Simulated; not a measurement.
# Timings for CBFO: HF and r²SCAN

CBFO (SMILES O=[B-]=[C+]F) has 4 atoms, and is taken here as neutral and with spin multiplicity 1. A run at the r²SCAN-D4/def2-SVP level (56 basis functions) took 0.60 s, on 2 threads of an Arm Neoverse V2. Every run below took under ten seconds.

Neighbour distances: C–F 1.30 Å, B–O 1.19 Å, B–C 1.54 Å. Single points, computed with an electronic-structure code. Each run used 2 threads of an Arm Neoverse V2.

| Method | Basis | Energy (hartree) | Wall time | Notes |
| --- | --- | --- | --- | --- |
| r²SCAN-D4 | def2-SVP (56 functions) | −237.61193 | 0.60 s | no search from other starts |
| HF | STO-3G (20 functions) | −233.56736 | 0.06 s |  |

No cost ratio is given, since the runs differ in settings.

The r²SCAN-D4/def2-SVP run was launched with `dft run input.yaml --threads 2 --pin off --max-ram 4350MiB --events-out events.jsonl --progress --plain --runs-dir runs`.

Each time is the wall time of a single run on a host shared with other jobs, which makes it rough. The program was a development build of December 2026, and later builds may differ in speed. Unless noted, its times include a search for a lower state from other starts. Results belong to these settings; their convergence is not shown here.
